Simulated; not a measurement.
What HF and r²SCAN cost for CH4AlClSi

CH4AlClSi has 8 atoms, and is taken here with a charge of +1 and with spin multiplicity 2. A run at the r²SCAN-D4/def2-SVP level (88 basis functions) finished in 4.8 s, on 2 threads of an Arm Neoverse V2. Every run below took under ten seconds.

Neighbour distances include: Al–Cl 2.01 Å, Si–C 1.79 Å, Al–C 2.03 Å, Al–H 1.53 Å. No bond of normal length joins CH2AlClSi, H and H, which come within 0.84 Å. Single points, computed with an electronic-structure code. Settings: unrestricted. Each one ran with 2 threads of an Arm Neoverse V2.

Method     Basis                    Energy (hartree)  Wall time  Notes
r²SCAN-D4  def2-SVP (88 functions)  −1031.81257       4.8 s      no search from other starts
HF         STO-3G (36 functions)    −1018.70121       0.44 s

No cost ratio is given, since the runs differ in settings.

The r²SCAN-D4/def2-SVP run was launched with:
    dft run input.yaml --threads 2 --pin off --max-ram 4350MiB --events-out events.jsonl --progress --plain --runs-dir runs

Each time is the wall time of a single run on a host shared with other jobs, which makes it rough. The times of the program are those of a development build of December 2026. Unless noted, its times include a search for a lower state from other starts. The results hold for the settings shown, and need not be converged.
